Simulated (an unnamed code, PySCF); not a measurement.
# What CCSD(T) cost for C5H12S

C5H12S (SMILES CSC(C)(C)C) has 18 atoms, and is taken here as neutral and with spin multiplicity 1. A run at the CCSD(T)/def2-TZVPP level (365 basis functions) took 15 s in the unnamed code, on one NVIDIA H100 GPU and 2 threads of an AMD EPYC 7R13 (Zen 3).

Neighbour distances: C–S 1.80 to 1.83 Å, C–C 1.52 Å, C–H 1.09 Å. Single points, run with the unnamed code. Each one ran with one NVIDIA H100 GPU and 2 threads of an AMD EPYC 7R13 (Zen 3).

| Method | Basis | Energy (hartree) | Correlation energy (hartree) | HOMO–LUMO gap (eV) | Dipole (D) | Wall time | Notes |
| --- | --- | --- | --- | --- | --- | --- | --- |
| LDA | def2-TZVPP (365 functions) | −592.78074 | – | 5.02 | – | 4.2 s |  |
| revPBE-D4 | def2-TZVPP (365 functions) | −595.95125 | – | 5.14 | – | 2.4 s |  |
| B97M-V | def2-TZVPP (365 functions) | −595.94915 | – | 5.65 | – | 3.6 s |  |
| r²SCAN-D4 | def2-TZVPP (365 functions) | −595.89177 | – | 5.71 | 1.58 | 3.6 s | also forces |
| CAM-B3LYP-D4 | def2-TZVPP (365 functions) | −595.94375 | – | 9.37 | – | 3.6 s |  |
| HSE06-D4 | def2-TZVPP (365 functions) | −595.64717 | – | 6.44 | – | 3.3 s |  |
| PBE0-D4 | def2-TZVPP (365 functions) | −595.66853 | – | 7.22 | – | 3.5 s |  |
| PBE-QIDH | def2-TZVPP (365 functions) | −595.54856 | – | – | – | 7.0 s | 10 frozen orbitals |
| MP2 | def2-QZVPP (715 functions) | −595.10612 | −1.14277 | – | – | 12 s | 10 frozen orbitals |
| RPA@PBE | def2-TZVPP (365 functions) | −595.69054 | −1.80910 | – | – | 3.6 s | 10 frozen orbitals |
| CCSD(T) | def2-TZVPP (365 functions) | −595.13122 | −1.18858 | – | – | 15 s | 10 frozen orbitals |

No ratio to LDA/def2-TZVPP is drawn for the higher levels, because of different settings or a GPU on a shared host.

Another geometry was used too. Neighbour distances: C–S 1.80 to 1.83 Å, C–C 1.52 Å, C–H 1.09 Å. No bond of normal length joins C5H11S and H, which come within 1.96 Å. The geometry need not be a minimum. Single points, computed with PySCF 2.14.0. Settings: 6-31G* (112 functions). Hardware for each run: 1 thread of an Intel Xeon at 2.7 GHz.

| Method | Energy (hartree) | Correlation energy (hartree) | HOMO–LUMO gap (eV) | Dipole (D) | Notes |
| --- | --- | --- | --- | --- | --- |
| PBE | −595.35246 | – | 2.88 | 1.56 |  |
| TPSS | −595.87485 | – | 3.07 | 1.62 |  |
| B3LYP | −595.82959 | – | 4.38 | 1.52 |  |
| B2PLYP | −595.39324 | – | – | – | 10 frozen orbitals |
| CCSD(T) | −594.60751 | −0.91726 | – | – | 10 frozen orbitals |

The CCSD(T)/def2-TZVPP run was launched with `dft run in.yaml --threads 2 --pin off --events-out ev --progress --plain --max-ram 32768MiB --backend cuda --devices 0, --max-vram 18GiB`.

Each time is the wall time of a single run on a host shared with other jobs, which makes it rough. Other jobs may have used the GPU too. The times of the unnamed code are those of a development build of December 2026. Unless noted, its times include a search for a lower state from other starts. The results hold for the settings shown, and need not be converged.
